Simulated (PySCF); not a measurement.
# The cost of calculations on AlBH6

AlBH6 has 8 atoms, and is taken here as neutral and with spin multiplicity 1. A run at the TPSSh-D3(BJ)/ma-def2-SVP level (70 basis functions) needed 2.2 s in PySCF, on 1 thread of an Arm Neoverse V2.

Neighbour distances: Al–B 1.92 Å, Al–H 1.66 to 1.85 Å, B–H 1.19 to 1.29 Å. Single points, computed with PySCF 2.14.0 (with in-house routines). Settings: ma-def2-SVP (70 functions); density fitting. Each one ran with 1 thread of an Arm Neoverse V2.
- PBE-D3(BJ): 1.4 s; energy −270.51278 hartree, HOMO–LUMO gap 3.48 eV, dipole 2.31 D
- TPSSh-D3(BJ): 2.2 s; energy −270.75341 hartree, HOMO–LUMO gap 4.62 eV, dipole 2.50 D

No ratio is drawn from the two times, since the runs differ in settings.

Each time is the wall time of a single run on a host shared with other jobs, which makes it rough. The results hold for the settings shown, and need not be converged.
